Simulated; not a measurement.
# P2H4: results and run times by method

P2H4 has 6 atoms, and is taken here as neutral and with spin multiplicity 3, which need not be its ground state. A run at the CCSDT(Q)/cc-pVDZ level (56 basis functions) finished in 4.8 min, on 1 thread of an Intel Xeon at 2.5 GHz. Every run below took under five minutes.

Neighbour distances: P–H 1.42 to 1.43 Å. No bond of normal length joins PH2 and PH2, which come within 3.02 Å. Single points, run with an electronic-structure code. Settings: cc-pVDZ (56 functions); unrestricted. Each run used 1 thread of an Intel Xeon at 2.5 GHz.

| Method | Energy (hartree) | Correlation energy (hartree) | Dipole (D) | Wall time | Notes |
| --- | --- | --- | --- | --- | --- |
| BLYP | −684.98848 | – | – | 2.8 s |  |
| PBE | −684.67556 | – | – | 2.5 s |  |
| r²SCAN | −684.95137 | – | 1.24 | 6.0 s | also forces |
| HF | −683.73572 | – | – | 2.1 s |  |
| B3LYP | −685.04776 | – | – | 3.7 s |  |
| r²SCAN0 | −684.94569 | – | – | 6.5 s |  |
| ωB97M-V | −684.93798 | – | 1.00 | 16 s | also forces |
| B2PLYP | −684.72953 | – | – | 4.7 s | 10 frozen orbitals |
| RPA@PBE | −684.16064 | −0.44791 | – | 3.4 s | 10 frozen orbitals |
| CCSD(T) | −684.01364 | −0.27792 | – | 24 s | 10 frozen orbitals; also forces |
| CCSDT(Q) | −684.01520 | −0.27948 | – | 4.8 min | 10 frozen orbitals |

No ratio to PBE is drawn for the higher levels, because of different settings or searches for a lower state. CCSDT(Q) lies 1.56 millihartree below CCSD(T).

Another geometry was used too. Neighbour distances: P–H 1.36 to 1.45 Å. No bond of normal length joins PH2 and PH2, which come within 3.03 Å. The geometry need not be a minimum. Single points, run with an electronic-structure code. Each run used 1 thread of an Intel Xeon at 2.5 GHz.

| Method | Basis | Energy (hartree) | Wall time | Notes |
| --- | --- | --- | --- | --- |
| PBE | cc-pVDZ (56 functions) | −684.67136 | 2.9 s | unrestricted |
| SC-NEVPT2(4,4) | STO-3G (22 functions) | −676.11328 | 0.95 s | frozen core; restricted open-shell; no search from other starts; also forces |

No cost ratio is given, since the runs differ in settings.

Another geometry was used too. Neighbour distances: P–H 1.23 to 1.50 Å. No bond of normal length joins PH2 and PH2, which come within 3.01 Å. The geometry need not be a minimum. Single points, computed with an electronic-structure code. Settings: cc-pVDZ (56 functions); unrestricted. Hardware for each run: 1 thread of an Intel Xeon at 2.5 GHz.

| Method | Energy (hartree) | Correlation energy (hartree) | Wall time | Notes |
| --- | --- | --- | --- | --- |
| PBE | −684.64990 | – | 2.8 s |  |
| MP2 | −683.93185 | −0.21987 | 1.9 s | 10 frozen orbitals; density fitting; also forces |

No ratio is drawn from the two times, since the runs differ in settings.

The CCSDT(Q)/cc-pVDZ run was launched with `dft run in.yaml --threads 1 --pin off --events-out ev --progress --plain --max-ram 2393MiB`.

Each time is the wall time of a single run on a shared host, where other jobs can slow it. The times of the program are those of a development build of December 2026. Unless noted, its times include a search for a lower state from other starts. The results hold for the settings shown, and need not be converged.
